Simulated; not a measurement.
# C5H15InS: results and run times by method

C5H15InS has 22 atoms, and is taken here as neutral and with spin multiplicity 1. A run at the CCSD(T)/def2-SVP level (189 basis functions) needed 2.8 min, on 4 threads of an Arm Neoverse V2, building on an earlier run.

Neighbour distances: In–S 2.83 Å, In–C 2.20 to 2.21 Å, C–S 1.82 Å, C–H 1.11 Å. Single points, computed with an electronic-structure code. Settings: no search from other starts; core potential; started from an earlier run. Each one ran with 4 threads of an Arm Neoverse V2.

| Method | Basis | Energy (hartree) | Correlation energy (hartree) | HOMO–LUMO gap (eV) | Dipole (D) | Wall time | Notes |
| --- | --- | --- | --- | --- | --- | --- | --- |
| BLYP-D4 | def2-TZVP (332 functions) | −787.82097 | – | 4.55 | – | 6.5 s |  |
| PBE-D4 | def2-TZVP (332 functions) | −787.51783 | – | 4.60 | – | 5.5 s |  |
| r²SCAN-D4 | def2-TZVP (332 functions) | −787.88426 | – | 5.11 | – | 11 s |  |
| LC-ωPBE | def2-TZVP (332 functions) | −787.76430 | – | 11.29 | – | 7.5 s |  |
| PBE0-D4 | def2-TZVP (332 functions) | −787.58784 | – | 6.69 | 3.44 | 16 s | also forces |
| PBE-QIDH | def2-TZVP (332 functions) | −787.24354 | – | – | – | 19 s | 14 frozen orbitals |
| MP2 | def2-TZVP (332 functions) | −786.22682 | −1.35346 | – | – | 12 s | 14 frozen orbitals |
| RPA@PBE | def2-TZVP (332 functions) | −787.01165 | −2.22137 | – | – | 21 s | 14 frozen orbitals |
| CCSD(T) | def2-SVP (189 functions) | −785.62697 | −1.11447 | – | – | 2.8 min | 14 frozen orbitals |

No ratio to PBE-D4/def2-TZVP is drawn for the higher levels, because of different settings or a start from an earlier run.

The CCSD(T)/def2-SVP run was launched with `dft run in.yaml --threads 4 --pin off --events-out ev --progress --plain --max-ram 4787MiB`.

Each time is the wall time of a single run on a shared host, where other jobs can slow it. The program was a development build of December 2026, and later builds may differ in speed. The results hold for the settings shown, and need not be converged.
